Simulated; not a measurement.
# The cost of calculations on HfZn16Si15P32

The system is a supercell of composition HfZn16Si15P32 with a charge of +1 per cell. A run at the HSE06 level (64 atoms, 1×1×1 shifted k mesh) took 39 s, on one NVIDIA GB200 GPU and 8 threads of an Arm Neoverse V2.

Cell: 64 atoms, edges of 10.705, 10.705 and 10.445 Å, angles of 90°, 18.70 Å³ per atom. Single points with forces, populations and analysis of states, computed with an electronic-structure code. Settings: a 1×1×1 shifted k mesh; spin-polarised; symmetry off. Each one ran with one NVIDIA GB200 GPU and 8 threads of an Arm Neoverse V2.

| Method | Basis | Gap (eV) | Largest force (eV/Å) | Net moment (μB) | Wall time |
| --- | --- | --- | --- | --- | --- |
| r²SCAN | PAW, 500 eV | 0.08 | 0.172 | 0.96 | 6.6 s |
| HSE06 | PAW, 420 eV | – | 0.357 | – | 39 s |

No ratio is drawn from the two times, since the runs differ in settings. At one k point in this cell, the results of HSE06 may be off.

The HSE06 run was launched with `dft run in.yaml --threads 8 --pin off --max-ram 118750MiB --runs-dir r --events-out ev --progress --plain --backend cuda --devices 0, --max-vram 170GiB`.

Times are wall-clock times, each measured once on a shared host, where other jobs can slow it. Other jobs may have used the GPU too. The program was a development build of December 2026, and later builds may differ in speed. With spin, its times can include a search for a lower state. Gaps lie between the cell's highest filled and lowest empty level on the k mesh. Results belong to these settings; their convergence is not shown here.
